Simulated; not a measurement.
# Timings for C7H6Cl2: r²SCAN, CCSD(T) and more

C7H6Cl2 (SMILES ClC1=CC2CC1C=C2Cl) has 15 atoms, and is taken here as neutral and with spin multiplicity 1. A run at the CCSD(T)/def2-SVP level (164 basis functions) needed 49 s, on 4 threads of an Arm Neoverse V2. Every run below took under a minute.

Neighbour distances: C–Cl 1.71 Å, C–C 1.34 to 1.55 Å, C–H 1.09 to 1.10 Å. Single points, run with an electronic-structure code. Each one ran with 4 threads of an Arm Neoverse V2.

| Method | Basis | Energy (hartree) | Correlation energy (hartree) | Wall time | Notes |
| --- | --- | --- | --- | --- | --- |
| MP2 | def2-TZVPP (385 functions) | −1189.11197 | −1.50678 | 15 s | 17 frozen orbitals |
| CCSD(T) | def2-SVP (164 functions) | −1188.31170 | −1.31774 | 49 s | 17 frozen orbitals |

No ratio is drawn from the two times, since the runs differ in settings.

Another geometry was used too. Neighbour distances: C–Cl 1.70 Å, C–C 1.33 to 1.54 Å, C–H 1.07 to 1.09 Å. Single point, computed with an electronic-structure code. Settings: def2-SVP (164 functions); no search from other starts. r²SCAN-D4 took 1.9 s on 4 threads of an Arm Neoverse V2. Result: energy −1189.98470 hartree.

The CCSD(T)/def2-SVP run was launched with `dft run input.yaml --threads 4 --pin off --max-ram 7830MiB --events-out events.jsonl --progress --plain --runs-dir runs`.

Times are wall-clock times, each measured once on a host shared with other jobs, which makes it rough. The times of the program are those of a development build of December 2026. Unless noted, its times include a search for a lower state from other starts. The results hold for the settings shown, and need not be converged.
